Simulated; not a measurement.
# Ti2H6O7 at 3 levels of theory: results, times and hardware

Ti2H6O7 has 15 atoms, and is taken here with a charge of −1 and with spin multiplicity 2. A run at the PBE0-D4/def2-SVP level (190 basis functions) took 36 s, on 4 threads of an Arm Neoverse V1. Every run below took under a minute.

Neighbour distances include: Ti–Ti 3.44 Å, Ti–O 1.75 to 2.14 Å, O–O 1.45 Å, Ti–H 1.71 Å. Single points, run with an electronic-structure code. Settings: def2-SVP (190 functions); unrestricted; no search from other starts. Hardware for each run: 4 threads of an Arm Neoverse V1.

| Method | Energy (hartree) | Wall time | Notes |
| --- | --- | --- | --- |
| PBE-D4 | −2227.84783 | 26 s | started from an earlier run |
| revPBE-D4 | −2228.48201 | 26 s | started from an earlier run |
| PBE0-D4 | −2227.82649 | 36 s |  |

No ratio to PBE-D4 is drawn for PBE0-D4, since the runs differ in settings. The highest filled level lies above zero in at least one run, where the extra charge is then held only by the finite basis.

The PBE0-D4 run was launched with `dft run in.yaml --threads 4 --pin off --events-out ev --progress --plain --max-ram 4787MiB`.

Each time is the wall time of a single run on a shared host, where other jobs can slow it. The times of the program are those of a development build of December 2026. The results hold for the settings shown, and need not be converged.
